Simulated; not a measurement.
GaPHS at 12 levels of theory: results, times and hardware

GaPHS has 4 atoms, and is taken here as neutral and with spin multiplicity 2. A run at the CCSDT(Q)/cc-pVDZ level (68 basis functions) needed 2.0 min, on 1 thread of an Arm Neoverse V2. Every run below took under five minutes.

Neighbour distances: Ga–P 2.31 Å, P–S 1.94 Å, P–H 1.41 Å. Single points, computed with an electronic-structure code. Each one ran with 1 thread of an Arm Neoverse V2.

Method          Basis                   Energy (hartree)  Correlation energy (hartree)  Dipole (D)  Wall time  Notes
PBE             cc-pVDZ (68 functions)  −2664.34330       –                             –           14 s       unrestricted
r²SCAN          cc-pVDZ (68 functions)  −2664.89156       –                             2.80        26 s       unrestricted; also forces
HF              cc-pVDZ (68 functions)  −2662.06318       –                             –           7.0 s      unrestricted
B3LYP           cc-pVDZ (68 functions)  −2665.04520       –                             –           5.5 s      unrestricted
BHLYP           cc-pVDZ (68 functions)  −2664.92896       –                             –           6.0 s      unrestricted
r²SCANh         cc-pVDZ (68 functions)  −2664.87674       –                             –           14 s       unrestricted
B2PLYP          cc-pVDZ (68 functions)  −2664.26780       –                             –           7.0 s      24 frozen orbitals; unrestricted
MP2             cc-pVDZ (68 functions)  −2662.33973       −0.27656                      –           7.0 s      24 frozen orbitals; unrestricted
RPA@PBE         cc-pVDZ (68 functions)  −2662.52127       −0.49887                      –           21 s       24 frozen orbitals; unrestricted
SC-NEVPT2(5,4)  6-31G (57 functions)    −2661.77794       –                             –           4.8 s      frozen core; restricted open-shell; no search from other starts
CCSD(T)         cc-pVDZ (68 functions)  −2662.39080       −0.32762                      –           40 s       24 frozen orbitals; unrestricted; also forces
CCSDT(Q)        cc-pVDZ (68 functions)  −2662.39329       −0.33011                      –           2.0 min    24 frozen orbitals; unrestricted

No ratio to PBE/cc-pVDZ is drawn for the higher levels, because of different settings or searches for a lower state. CCSDT(Q)/cc-pVDZ lies 2.49 millihartree below CCSD(T)/cc-pVDZ.

The CCSDT(Q)/cc-pVDZ run was launched with:
    dft run in.yaml --threads 1 --pin off --events-out ev --progress --plain --max-ram 2393MiB

Times are wall-clock times, each measured once on a host shared with other jobs, which makes it rough. The times of the program are those of a development build of December 2026. Unless noted, its times include a search for a lower state from other starts. The results hold for the settings shown, and need not be converged.
